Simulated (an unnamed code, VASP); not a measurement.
The cost of calculations on Au2TlCl3

The system is a crystal of composition Au2TlCl3. A relaxation of cell and atoms at the r²SCAN+rVV10 level (6 atoms, 6×6×4 k mesh) finished in 60 min in VASP, with 1 MPI rank on an Intel Xeon.

Starting cell: 6 atoms, space group P-3m1, edges of 4.156, 4.156 and 9.203 Å, angles of 90°, 90° and 120°, 22.94 Å³ per atom. Relaxation of cell and atoms, run with VASP 6.6.1. Settings: plane waves to 550 eV with PAW (Au, Cl, Tl_d); a 6×6×4 k mesh; no spin polarisation. r²SCAN+rVV10 took 60 min with 1 MPI rank on an Intel Xeon. Result: relaxed volume 23.65 Å³/atom, gap 0.43 eV.

The time of r²SCAN+rVV10 includes a first relaxation with PBE, which took 15 min.

Starting cell: 6 atoms, space group P-3m1, edges of 4.289, 4.289 and 10.499 Å, angles of 90°, 90° and 120°, 27.88 Å³ per atom. Relaxation of cell and atoms, run with the unnamed code. Settings: plane waves to 420 eV with PAW; a 6×6×2 k mesh; no spin polarisation; PBEsol. Result: relaxed volume 22.94 Å³/atom, gap 0.06 eV.

Each step of the r²SCAN+rVV10 run was launched with:
    mpirun -np 1 vasp_std > vasp.out

Each time is the wall time of a single run on a shared host, where other jobs can slow it. Gaps are read on the k mesh, which can miss the band edges. Results belong to these settings; their convergence is not shown here.
